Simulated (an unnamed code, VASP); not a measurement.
# How long does HSE06 take for Mg4Cu4Se4I4?

The system is an interface cell of composition Mg4Cu4Se4I4. A run at the HSE06 level (16 atoms, 4×4×1 k mesh) took 2.6 min in the unnamed code, on 4 threads of an Intel Xeon 6975P-C (Granite Rapids).

Cell: 16 atoms, edges of 4.198, 5.937 and 16.822 Å, angles of 90°. Single points with fields on a grid, computed with the unnamed code. Settings: no spin polarisation. Each one ran with 4 threads of an Intel Xeon 6975P-C (Granite Rapids).

| Method | Basis | k mesh | Gap (eV) | Largest force (eV/Å) | Wall time | Notes |
| --- | --- | --- | --- | --- | --- | --- |
| r²SCAN | PAW (an earlier set), 500 eV | 6×4×2 | 1.77 | 0.182 | 64 s | also forces |
| HSE06 | PAW (an earlier set), 420 eV | 4×4×1 | 2.57 | – | 2.6 min |  |

No cost ratio is given, since the runs differ in settings.

Another structure of this composition: 16 atoms, edges of 4.199, 5.939 and 16.819 Å, angles of 90°. Single point with forces and stress, run with VASP 6.6.1. Settings: plane waves to 520 eV with PAW (Cu, I, Mg, Se); a 6×4×2 k mesh; no spin polarisation; PBEsol. Result: gap 1.16 eV, largest force 0.028 eV/Å.

The HSE06 run was launched with `dft run input.yaml --threads 4 --pin off --max-ram 12288MiB --backend cpu --events-out ev --progress --plain --runs-dir out`.

Times are wall-clock times, each measured once on a shared host, where other jobs can slow it. The unnamed code was a development build of December 2026, and later builds may differ in speed. Gaps lie between the cell's highest filled and lowest empty level on the k mesh. The results hold for the settings shown, and need not be converged.
